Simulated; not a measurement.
# Timings for BPH3Cl3: PBE, PBE0 and more

BPH3Cl3 has 8 atoms, and is taken here as neutral and with spin multiplicity 3, which need not be its ground state. A run at the PBE0-D4/def2-TZVP level (197 basis functions) finished in 24 s, on 4 threads of an Arm Neoverse V1. Every run below took under a minute.

Neighbour distances: B–Cl 1.83 Å, B–P 2.03 Å, P–H 1.41 Å. Single points, run with an electronic-structure code. Settings: def2-TZVP (197 functions); unrestricted; no search from other starts. Hardware for each run: 4 threads of an Arm Neoverse V1.

| Method | Energy (hartree) | Wall time | Notes |
| --- | --- | --- | --- |
| PBE-D4 | −1747.81178 | 9.5 s | started from an earlier run |
| r²SCAN-D4 | −1748.43085 | 22 s | started from an earlier run |
| PBE0-D4 | −1747.94401 | 24 s |  |

No ratio to PBE-D4 is drawn for r²SCAN-D4 or PBE0-D4, because of different settings or a start from an earlier run.

The PBE0-D4 run was launched with `dft run in.yaml --threads 4 --pin off --events-out ev --progress --plain --max-ram 3916MiB`.

Times are wall-clock times, each measured once on a host shared with other jobs, which makes it rough. The times of the program are those of a development build of December 2026. Results belong to these settings; their convergence is not shown here.
